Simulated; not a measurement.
# Timings for B12P12H32: PBE and PBE0

B12P12H32 has 56 atoms, and is taken here with a charge of −1 and with spin multiplicity 2. A run at the PBE0-D4/def2-SVP level (544 basis functions) needed 12 s, on one NVIDIA H100 GPU and 2 threads of an AMD EPYC 7R13 (Zen 3). Every run below took under a minute.

Neighbour distances: B–P 1.94 to 1.99 Å, P–H 1.41 to 1.43 Å, B–H 1.21 to 1.23 Å. Single points, computed with an electronic-structure code. Settings: def2-SVP (544 functions); unrestricted; no search from other starts; density fitting. Each one ran with one NVIDIA H100 GPU and 2 threads of an AMD EPYC 7R13 (Zen 3).

| Method | Energy (hartree) | Wall time | Notes |
| --- | --- | --- | --- |
| PBE-D4 | −4410.31025 | 7.5 s | started from an earlier run |
| PBE0-D4 | −4410.79643 | 12 s |  |

No ratio is drawn from the two times, since the runs differ in settings. The highest filled level lies above zero in at least one run, where the extra charge is then held only by the finite basis.

The PBE0-D4 run was launched with `dft run in.yaml --threads 2 --pin off --events-out ev --progress --plain --max-ram 32768MiB --backend cuda --devices 0, --max-vram 18GiB`.

Times are wall-clock times, each measured once on a host shared with other jobs, which makes it rough. Other jobs may have used the GPU too. The program was a development build of December 2026, and later builds may differ in speed. The results hold for the settings shown, and need not be converged.
